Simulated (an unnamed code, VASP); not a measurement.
# Timings for SrTi: r²SCAN

The system is a crystal of composition SrTi. A relaxation of cell and atoms at the r²SCAN level (2 atoms, 12×12×12 k mesh) finished in 22 s in the unnamed code, on 1 thread of an Intel Xeon Platinum 8488C (Sapphire Rapids).

Starting cell: 2 atoms, space group Pm-3m, edges of 3.923 Å, angles of 90°, 30.18 Å³ per atom. Relaxation of cell and atoms, computed with the unnamed code. Settings: plane waves to 500 eV with PAW; a 12×12×12 k mesh; no spin polarisation. r²SCAN took 22 s on 1 thread of an Intel Xeon Platinum 8488C (Sapphire Rapids). Result: relaxed volume 30.32 Å³/atom, no gap.

Starting cell: 2 atoms, space group Pm-3m, edges of 3.917 Å, angles of 90°, 30.04 Å³ per atom. Relaxation of cell and atoms, computed with VASP 6.6.1. Settings: plane waves to 600 eV with PAW (Sr_sv, Ti_sv); a 14×14×14 k mesh; no spin polarisation; PBE. Result: relaxed volume 30.21 Å³/atom, no gap.

A busy host probably lengthened the run of PBE.

The r²SCAN run was launched with `dft run input.yaml --threads 1 --pin off --max-ram 2560MiB --backend cpu --events-out ev --progress --plain --runs-dir out`.

Times are wall-clock times, each measured once on a shared host, where other jobs can slow it. The times of the unnamed code are those of a development build of December 2026. The results hold for the settings shown, and need not be converged.
